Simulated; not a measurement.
# LiBSiH: results and run times by method

LiBSiH (SMILES [LiH-][Si+]=[B]) has 4 atoms, and is taken here as neutral and with spin multiplicity 2. A run at the r²SCAN-D4/def2-SVP level (46 basis functions) took 3.9 s, on 1 thread of an AMD EPYC 7R43 (Zen 3).

Neighbour distances: B–Si 1.78 Å, Li–Si 2.67 Å, Li–H 1.44 Å. Single points, computed with an electronic-structure code. Settings: unrestricted. Hardware for each run: 1 thread of an AMD EPYC 7R43 (Zen 3).
- r²SCAN-D4 (def2-SVP, 46 functions; no search from other starts): 3.9 s; energy −322.04221 hartree
- HF (STO-3G, 20 functions): 0.69 s; energy −317.63874 hartree

No ratio is drawn from the two times, since the runs differ in settings. ⟨S²⟩ of the unrestricted determinant reaches 1.74, against 0.75 for a pure spin state.

The r²SCAN-D4/def2-SVP run was launched with `dft run input.yaml --threads 1 --pin off --max-ram 2610MiB --events-out events.jsonl --progress --plain --runs-dir runs`.

Times are wall-clock times, each measured once on a shared host, where other jobs can slow it. The times of the program are those of a development build of December 2026. Unless noted, its times include a search for a lower state from other starts. The results hold for the settings shown, and need not be converged.
